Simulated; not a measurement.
The cost of calculations on Cu3Cl6

Cu3Cl6 has 9 atoms, and is taken here with a charge of +1 and with spin multiplicity 1. A run at the RPA@PBE/def2-SVP level (201 basis functions) took 40 s, on 4 threads of an Intel Xeon at 2.7 GHz, building on an earlier run. Every run below took under a minute.

Neighbour distances: Cu–Cl 2.10 to 2.26 Å, Cl–Cl 2.07 Å. Single points, run with an electronic-structure code. Settings: no search from other starts. Each one ran with 4 threads of an Intel Xeon at 2.7 GHz.

Method     Basis                      Energy (hartree)  Correlation energy (hartree)  HOMO–LUMO gap (eV)  Wall time  Notes
PBE-D4     def2-SVP (201 functions)   −7679.25887       –                             0.15                5.5 s      started from an earlier run
r²SCAN-D4  def2-TZVP (357 functions)  −7682.58683       –                             0.34                22 s       started from an earlier run
HF         STO-3G (108 functions)     −7588.25193       –                             4.76                12 s
PBE0-D4    def2-SVP (201 functions)   −7679.45250       –                             1.70                9.5 s      started from an earlier run
MP2        def2-SVP (201 functions)   −7673.87781       −1.83977                      –                   41 s       57 frozen orbitals; started from an earlier run
RPA@PBE    def2-SVP (201 functions)   −7674.48847       −2.61059                      –                   40 s       57 frozen orbitals; started from an earlier run

No ratio to PBE-D4/def2-SVP is drawn for the higher levels, because of different settings or a start from an earlier run.

The RPA@PBE/def2-SVP run was launched with:
    dft run in.yaml --threads 4 --pin off --events-out ev --progress --plain --max-ram 4787MiB

Times are wall-clock times, each measured once on a host shared with other jobs, which makes it rough. The program was a development build of December 2026, and later builds may differ in speed. Results belong to these settings; their convergence is not shown here.
